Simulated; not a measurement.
# How long does CCSD(T) take for CH3Cl2CuSi?

CH3Cl2CuSi has 8 atoms, and is taken here as neutral and with spin multiplicity 1. A run at the CCSD(T)/def2-SVP level (114 basis functions) finished in 20 s, on 2 threads of an Arm Neoverse V1. Every run below took under a minute.

Neighbour distances include: Cu–Si 2.93 Å, Cu–C 1.89 Å, Si–Cl 2.09 Å, Si–C 1.85 Å. Single points, computed with an electronic-structure code. Each one ran with 2 threads of an Arm Neoverse V1.

| Method | Basis | Energy (hartree) | Correlation energy (hartree) | HOMO–LUMO gap (eV) | Dipole (D) | Wall time | Notes |
| --- | --- | --- | --- | --- | --- | --- | --- |
| PBE0 | def2-TZVPD (247 functions) | −2889.76828 | – | 4.62 | 3.45 | 16 s | also forces |
| MP2 | def2-TZVPP (263 functions) | −2888.17060 | −1.54252 | – | – | 11 s | 21 frozen orbitals |
| CCSD(T) | def2-SVP (114 functions) | −2886.85586 | −0.92364 | – | – | 20 s | 21 frozen orbitals |

No ratio to PBE0/def2-TZVPD is drawn for MP2/def2-TZVPP or CCSD(T)/def2-SVP, since the runs differ in settings.

The CCSD(T)/def2-SVP run was launched with `dft run input.yaml --threads 2 --pin off --max-ram 4350MiB --events-out events.jsonl --progress --plain --runs-dir runs`.

Each time is the wall time of a single run on a shared host, where other jobs can slow it. The program was a development build of December 2026, and later builds may differ in speed. Unless noted, its times include a search for a lower state from other starts. The results hold for the settings shown, and need not be converged.
